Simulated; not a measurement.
# C3H7AlSi: results and run times by method

C3H7AlSi (SMILES [AlH2][C]1=C[SiH2]C1) has 12 atoms, and is taken here as neutral and with spin multiplicity 1. A geometry optimisation at the PBE0-D4/def2-TZVP level (209 basis functions) finished in 27 s, on 4 threads of an Arm Neoverse V1. Every run below took under a minute.

Neighbour distances at the start include: Si–C 1.88 to 1.92 Å, Al–C 1.97 Å, C–C 1.38 to 1.54 Å, Si–H 1.51 Å. Geometry optimisation, run with an electronic-structure code. Settings: def2-TZVP (209 functions). PBE0-D4 took 27 s on 4 threads of an Arm Neoverse V1. Result: energy −650.06948 hartree, dipole 0.26 D.

Neighbour distances at the start include: Si–C 1.80 to 1.91 Å, Al–C 1.93 Å, C–C 1.36 to 1.52 Å, Si–H 1.44 Å. Geometry optimisation, computed with an electronic-structure code. Settings: def2-SVP (113 functions). PBE-D4 took 13 s on 4 threads of an Arm Neoverse V1. Result: energy −649.68577 hartree, dipole 0.42 D.

The PBE0-D4/def2-TZVP run was launched with `dft run in.yaml --threads 4 --pin off --events-out ev --progress --plain --max-ram 10444MiB`.

Times are wall-clock times, each measured once on a host shared with other jobs, which makes it rough. The times of the program are those of a development build of December 2026. Unless noted, its times include a search for a lower state from other starts. Results belong to these settings; their convergence is not shown here.
